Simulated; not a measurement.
What PBE and r²SCAN cost for Na4Ti3O8

The system is a crystal of composition Na4Ti3O8. A run at the r²SCAN level (15 atoms, 4×4×4 k mesh) took 36 s, on 1 thread of an Intel Xeon Platinum 8488C (Sapphire Rapids). Every run below took under a minute.

Cell: 15 atoms, space group C2/m, edges of 6.114, 6.114 and 6.541 Å, angles of 118.3°, 118.3° and 60.5°, 11.86 Å³ per atom. Single points with forces, stress, populations and field gradients, computed with an electronic-structure code. Settings: a 4×4×4 k mesh; no spin polarisation. Hardware for each run: 1 thread of an Intel Xeon Platinum 8488C (Sapphire Rapids).

Method  Basis        Gap (eV)  Pressure (GPa)  Largest force (eV/Å)  Wall time  Notes
PBE     PAW, 420 eV  2.28      −0.6            0.127                 16 s
r²SCAN  PAW, 500 eV  2.63      −4.7            0.348                 36 s       also fields on a grid

No cost ratio is given, since the runs differ in settings.

The r²SCAN run was launched with:
    dft run input.yaml --threads 1 --pin off --max-ram 3072MiB --backend cpu --events-out ev --progress --plain --runs-dir out

Times are wall-clock times, each measured once on a host shared with other jobs, which makes it rough. The program was a development build of December 2026, and later builds may differ in speed. Gaps are read on the k mesh, which can miss the band edges. The results hold for the settings shown, and need not be converged.
